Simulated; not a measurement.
# BePb32S32: results and run times by method

The system is a supercell of composition BePb32S32. A run at the HSE06 level (65 atoms, 1×1×1 shifted k mesh) finished in 62 s, on one NVIDIA H100 GPU and 4 threads of an AMD EPYC 7R13 (Zen 3). Every run below took under five minutes.

Cell: 65 atoms, edges of 11.800 Å, angles of 90°, 25.28 Å³ per atom. Single point with forces, populations, fields on a grid and analysis of states, run with an electronic-structure code. Settings: plane waves to 420 eV with PAW; a 1×1×1 shifted k mesh; no spin polarisation; symmetry off. HSE06 took 62 s on one NVIDIA H100 GPU and 4 threads of an AMD EPYC 7R13 (Zen 3). Result: gap 0.97 eV, largest force 0.130 eV/Å.

Starting cell: 65 atoms, edges of 11.800 Å, angles of 90°, 25.28 Å³ per atom. Its atoms' positions may differ from those above. Relaxation of the atoms, computed with an electronic-structure code. Further output: populations. Settings: plane waves to 420 eV with PAW; a 1×1×1 shifted k mesh; no spin polarisation; symmetry off. PBEsol took 33 s on one NVIDIA H100 GPU and 4 threads of an AMD EPYC 7R13 (Zen 3). Result: gap 0.47 eV.

The HSE06 run was launched with `dft run in.yaml --threads 4 --pin off --max-ram 42750MiB --runs-dir r --events-out ev --progress --plain --backend cuda --devices 0, --max-vram 37GiB`.

Each time is the wall time of a single run on a host shared with other jobs, which makes it rough. Other jobs may have used the GPU too. The program was a development build of December 2026, and later builds may differ in speed. Gaps lie between the cell's highest filled and lowest empty level on the k mesh. Results belong to these settings; their convergence is not shown here.
